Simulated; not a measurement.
# Timings for Si3NH10: HF and r²SCAN

Si3NH10 (SMILES [NH3+][SiH]([SiH3])[SiH3]) has 14 atoms, and is taken here with a charge of +1 and with spin multiplicity 1. A run at the r²SCAN-D4/def2-SVP level (118 basis functions) took 2.0 s, on 2 threads of an Arm Neoverse V2. Every run below took under ten seconds.

Neighbour distances: Si–Si 2.36 Å, Si–N 2.05 Å, Si–H 1.46 to 1.47 Å, N–H 1.02 Å. Single points, computed with an electronic-structure code. Each run used 2 threads of an Arm Neoverse V2.

| Method | Basis | Energy (hartree) | Wall time | Notes |
| --- | --- | --- | --- | --- |
| r²SCAN-D4 | def2-SVP (118 functions) | −928.57091 | 2.0 s | no search from other starts |
| HF | STO-3G (42 functions) | −916.27814 | 0.14 s |  |

No ratio is drawn from the two times, since the runs differ in settings.

The r²SCAN-D4/def2-SVP run was launched with `dft run input.yaml --threads 2 --pin off --max-ram 4350MiB --events-out events.jsonl --progress --plain --runs-dir runs`.

Times are wall-clock times, each measured once on a host shared with other jobs, which makes it rough. The program was a development build of December 2026, and later builds may differ in speed. Unless noted, its times include a search for a lower state from other starts. Results belong to these settings; their convergence is not shown here.
